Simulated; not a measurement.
# The cost of calculations on CH9AlSi3

CH9AlSi3 (SMILES [SiH3][SiH2][SiH]1[CH2][AlH]1) has 14 atoms, and is taken here as neutral and with spin multiplicity 1. A run at the CCSD(T)/def2-TZVPP level (325 basis functions) needed 10 min, on 4 threads of an AMD EPYC 9R14 (Zen 4).

Neighbour distances include: Si–Si 2.32 to 2.34 Å, Al–Si 2.33 Å, Si–C 1.93 Å, Al–C 1.95 Å. Single points, run with an electronic-structure code. Each run used 4 threads of an AMD EPYC 9R14 (Zen 4).

| Method | Basis | Energy (hartree) | Correlation energy (hartree) | HOMO–LUMO gap (eV) | Dipole (D) | Wall time | Notes |
| --- | --- | --- | --- | --- | --- | --- | --- |
| PBE-D4 | def2-TZVPP (325 functions) | −1153.77872 | – | 2.39 | 1.33 | 3.2 s | also forces |
| r²SCAN-D4 | def2-TZVPP (325 functions) | −1154.28799 | – | 2.81 | 1.37 | 5.5 s | also forces |
| B3LYP-D4 | def2-TZVPP (325 functions) | −1154.53073 | – | 3.74 | 1.30 | 7.0 s | also forces |
| PBE0-D4 | def2-TZVPP (325 functions) | −1153.89722 | – | 4.09 | – | 4.5 s |  |
| ωB97X-V | def2-TZVPP (325 functions) | −1154.22903 | – | 8.11 | – | 9.5 s |  |
| B2PLYP | def2-TZVPP (325 functions) | −1153.88665 | – | – | – | 7.5 s | 21 frozen orbitals |
| MP2 | def2-QZVPP (607 functions) | −1152.51100 | −0.66566 | – | – | 28 s | 21 frozen orbitals |
| CCSD(T) | def2-TZVPP (325 functions) | −1152.54155 | −0.73111 | – | – | 10 min | 21 frozen orbitals |

On like hardware and at like settings, r²SCAN-D4/def2-TZVPP took about 1.7 times as long as PBE-D4/def2-TZVPP, and B3LYP-D4/def2-TZVPP about 2.2 times. No ratio to PBE-D4/def2-TZVPP is drawn for the other higher levels, since the runs differ in settings.

The CCSD(T)/def2-TZVPP run was launched with `dft run in.yaml --threads 4 --pin off --events-out ev --progress --plain --max-ram 10444MiB`.

Times are wall-clock times, each measured once on a shared host, where other jobs can slow it. The times of the program are those of a development build of December 2026. Unless noted, its times include a search for a lower state from other starts. The results hold for the settings shown, and need not be converged.
